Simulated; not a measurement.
# The cost of calculations on Ga47N47Te

The system is a supercell of composition Ga47N47Te. A run at the HSE06 level (95 atoms, 1×1×1 shifted k mesh) needed 86 s, on one NVIDIA H100 GPU and 4 threads of an AMD EPYC 7R13 (Zen 3), building on an earlier run.

Cell: 95 atoms, edges of 11.150, 11.150 and 10.487 Å, angles of 90°, 90° and 120°, 11.88 Å³ per atom. Single points with forces, computed with an electronic-structure code. Settings: spin-polarised; total moment held. Each one ran with one NVIDIA H100 GPU and 4 threads of an AMD EPYC 7R13 (Zen 3).

| Method | Basis | k mesh | Gap (eV) | Largest force (eV/Å) | Net moment (μB) | Wall time | Notes |
| --- | --- | --- | --- | --- | --- | --- | --- |
| PBE | PAW (an earlier set), 420 eV | 2×2×2 shifted | none | 0.063 | 2.00 | 31 s | started from an earlier run; also populations, field gradients and analysis of states |
| r²SCAN | PAW (an earlier set), 500 eV | 1×1×1 shifted | 0.33 | 0.309 | 2.00 | 6.0 s |  |
| HSE06 | PAW (an earlier set), 420 eV | 1×1×1 shifted | 0.85 | 0.299 | 2.00 | 86 s | started from an earlier run; also populations, field gradients and analysis of states |

No ratio to PBE is drawn for r²SCAN or HSE06, since the runs differ in settings.

Times are wall-clock times, each measured once on a shared host, where other jobs can slow it. Other jobs may have used the GPU too. The program was a development build of December 2026, and later builds may differ in speed. With spin, its times can include a search for a lower state. Gaps lie between the cell's highest filled and lowest empty level on the k mesh. Results belong to these settings; their convergence is not shown here.
